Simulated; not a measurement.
# The cost of calculations on C4HClN2O

C4HClN2O (SMILES N#Cc1ncc(Cl)o1) has 9 atoms, and is taken here as neutral and with spin multiplicity 1. A run at the CCSD(T)/def2-SVP level (121 basis functions) finished in 23 s, on 2 threads of an Arm Neoverse V2. Every run below took under a minute.

Neighbour distances include: C–Cl 1.70 Å, C–O 1.35 to 1.37 Å, C–N 1.16 to 1.37 Å, C–C 1.37 to 1.42 Å. Single points, computed with an electronic-structure code. Each one ran with 2 threads of an Arm Neoverse V2.
- MP2 (def2-TZVPP, 273 functions; 12 frozen orbitals): 9.6 s; energy −796.80806 hartree, correlation energy −1.41130 hartree
- CCSD(T) (def2-SVP, 121 functions; 12 frozen orbitals): 23 s; energy −796.05187 hartree, correlation energy −1.20507 hartree

No ratio is drawn from the two times, since the runs differ in settings.

Another geometry was used too. Neighbour distances include: C–Cl 1.69 Å, C–O 1.34 to 1.36 Å, C–N 1.14 to 1.35 Å, C–C 1.37 to 1.41 Å. Single point, run with an electronic-structure code. Settings: def2-SVP (121 functions); no search from other starts. r²SCAN-D4 took 2.4 s on 2 threads of an Arm Neoverse V2. Result: energy −797.29421 hartree.

The CCSD(T)/def2-SVP run was launched with `dft run input.yaml --threads 2 --pin off --max-ram 4350MiB --events-out events.jsonl --progress --plain --runs-dir runs`.

Each time is the wall time of a single run on a shared host, where other jobs can slow it. The program was a development build of December 2026, and later builds may differ in speed. Unless noted, its times include a search for a lower state from other starts. The results hold for the settings shown, and need not be converged.
